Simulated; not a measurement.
Timings for C4H13NSi: HF and r²SCAN

C4H13NSi (SMILES CCCCN[SiH3]) has 19 atoms, and is taken here as neutral and with spin multiplicity 1. A run at the r²SCAN-D4/def2-SVP level (153 basis functions) took 0.68 s, on 4 threads of an AMD EPYC 9R45 (Zen 5). Every run below took under ten seconds.

Neighbour distances include: Si–N 1.72 Å, C–N 1.44 Å, C–C 1.52 to 1.53 Å, Si–H 1.46 to 1.47 Å. Single points, computed with an electronic-structure code. Hardware for each run: 4 threads of an AMD EPYC 9R45 (Zen 5).

Method     Basis                     Energy (hartree)  Wall time  Notes
r²SCAN-D4  def2-SVP (153 functions)  −504.09288        0.68 s     no search from other starts
HF         STO-3G (47 functions)     −496.56511        0.10 s

No ratio is drawn from the two times, since the runs differ in settings.

The r²SCAN-D4/def2-SVP run was launched with:
    dft run input.yaml --threads 4 --pin off --max-ram 7830MiB --events-out events.jsonl --progress --plain --runs-dir runs

Each time is the wall time of a single run on a shared host, where other jobs can slow it. The program was a development build of December 2026, and later builds may differ in speed. Unless noted, its times include a search for a lower state from other starts. Results belong to these settings; their convergence is not shown here.
